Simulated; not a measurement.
# The cost of calculations on Cd8SeS7

The system is a crystal of composition Cd8SeS7. A relaxation of cell and atoms at the r²SCAN level (16 atoms, 4×4×4 k mesh) took 72 s, on 8 threads of an Intel Xeon 6975P-C (Granite Rapids). Every run below took under five minutes.

Starting cell: 16 atoms, space group Cm, edges of 7.930, 7.930 and 8.315 Å, angles of 105.2°, 105.2° and 116.8°, 25.27 Å³ per atom. Relaxations of cell and atoms, computed with an electronic-structure code. Settings: a 4×4×4 k mesh; no spin polarisation.

| Method | Basis | Relaxed volume (Å³/atom) | Gap (eV) | Wall time | Hardware |
| --- | --- | --- | --- | --- | --- |
| LDA | PAW (an earlier set), 420 eV | 24.24 | 0.92 | 1.9 min | 8 threads, Arm Neoverse V2 |
| PBEsol | PAW (an earlier set), 420 eV | 25.12 | 0.99 | 1.9 min | 8 threads, Arm Neoverse V2 |
| r²SCAN | PAW (an earlier set), 500 eV | 25.84 | 1.52 | 72 s | 8 threads, Intel Xeon 6975P-C (Granite Rapids) |

No ratio to LDA is drawn for r²SCAN, since the runs differ in hardware and settings.

The r²SCAN run was launched with `dft run input.yaml --threads 8 --pin off --max-ram 22528MiB --backend cpu --events-out ev --progress --plain --runs-dir out`.

Each time is the wall time of a single run on a shared host, where other jobs can slow it. The program was a development build of December 2026, and later builds may differ in speed. Gaps are read on the k mesh, which can miss the band edges. The results hold for the settings shown, and need not be converged.
